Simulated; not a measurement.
# The cost of calculations on C7H9N

C7H9N (SMILES Cc1cccnc1C) has 17 atoms, and is taken here as neutral and with spin multiplicity 1. A run at the CCSD(T)/def2-TZVPP level (374 basis functions) took 13 s, on one NVIDIA H100 GPU and 2 threads of an AMD EPYC 7R13 (Zen 3). Every run below took under a minute.

Neighbour distances: C–N 1.33 Å, C–C 1.38 to 1.50 Å, C–H 1.08 to 1.09 Å. Single points, run with an electronic-structure code. Each one ran with one NVIDIA H100 GPU and 2 threads of an AMD EPYC 7R13 (Zen 3).

| Method | Basis | Energy (hartree) | Correlation energy (hartree) | HOMO–LUMO gap (eV) | Dipole (D) | Wall time | Notes |
| --- | --- | --- | --- | --- | --- | --- | --- |
| BLYP-D4 | def2-TZVPP (374 functions) | −326.93016 | – | 4.22 | – | 2.8 s |  |
| revPBE-D4 | def2-TZVPP (374 functions) | −326.99875 | – | 4.21 | – | 2.9 s |  |
| B97M-V | def2-TZVPP (374 functions) | −327.04963 | – | 4.94 | – | 4.7 s |  |
| r²SCAN-D4 | def2-TZVPP (374 functions) | −326.85164 | – | 4.65 | 2.14 | 4.0 s | also forces |
| HSE06-D4 | def2-TZVPP (374 functions) | −326.64050 | – | 5.76 | – | 2.3 s |  |
| PBE0-D4 | def2-TZVPP (374 functions) | −326.66023 | – | 6.52 | – | 3.2 s |  |
| r²SCAN0-D4 | def2-TZVPP (374 functions) | −326.81638 | – | 6.71 | – | 2.8 s |  |
| B2PLYP | def2-TZVPP (374 functions) | −326.75035 | – | – | – | 2.8 s | 8 frozen orbitals |
| MP2 | def2-QZVPP (726 functions) | −326.32171 | −1.41896 | – | – | 5.5 s | 8 frozen orbitals |
| RPA@PBE | def2-TZVPP (374 functions) | −326.94781 | −2.12999 | – | – | 3.0 s | 8 frozen orbitals |
| CCSD(T) | def2-TZVPP (374 functions) | −326.32771 | −1.43893 | – | – | 13 s | 8 frozen orbitals |

No ratio to BLYP-D4/def2-TZVPP is drawn for the higher levels, because of different settings or a GPU on a shared host.

The CCSD(T)/def2-TZVPP run was launched with `dft run in.yaml --threads 2 --pin off --events-out ev --progress --plain --max-ram 31744MiB --backend cuda --devices 0, --max-vram 18GiB`.

Each time is the wall time of a single run on a host shared with other jobs, which makes it rough. Other jobs may have used the GPU too. The times of the program are those of a development build of December 2026. Unless noted, its times include a search for a lower state from other starts. The results hold for the settings shown, and need not be converged.
